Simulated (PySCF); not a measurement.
# What BHandHLYP and PBE0 cost for C7H7FO

C7H7FO (SMILES FCC1=CC2C=CC1O2) has 16 atoms, and is taken here as neutral and with spin multiplicity 1. An NMR calculation at the PBE0/pcSseg-1 level (188 basis functions) finished in 32 s in PySCF, on 1 thread of an Intel Xeon Platinum 8488C (Sapphire Rapids).

Neighbour distances: C–F 1.37 Å, C–O 1.42 Å, C–C 1.32 to 1.54 Å, C–H 1.07 to 1.10 Å. NMR calculations with field gradients, computed with PySCF 2.14.0 (with in-house routines). Settings: density fitting.
- BHandHLYP (pcSseg-0, 95 functions; continuum solvent, water): 6.5 s on 1 thread of an AMD EPYC 9B45 (Zen 5); mean C shielding 63.2 ppm, mean H shielding 26.97 ppm, HOMO–LUMO gap 8.19 eV
- PBE0 (pcSseg-1, 188 functions): 32 s on 1 thread of an Intel Xeon Platinum 8488C (Sapphire Rapids); mean C shielding 60.6 ppm, mean H shielding 25.54 ppm, HOMO–LUMO gap 5.72 eV

No ratio is drawn from the two times, since the runs differ in hardware and settings.

Each time is the wall time of a single run on a shared host, where other jobs can slow it. Results belong to these settings; their convergence is not shown here.
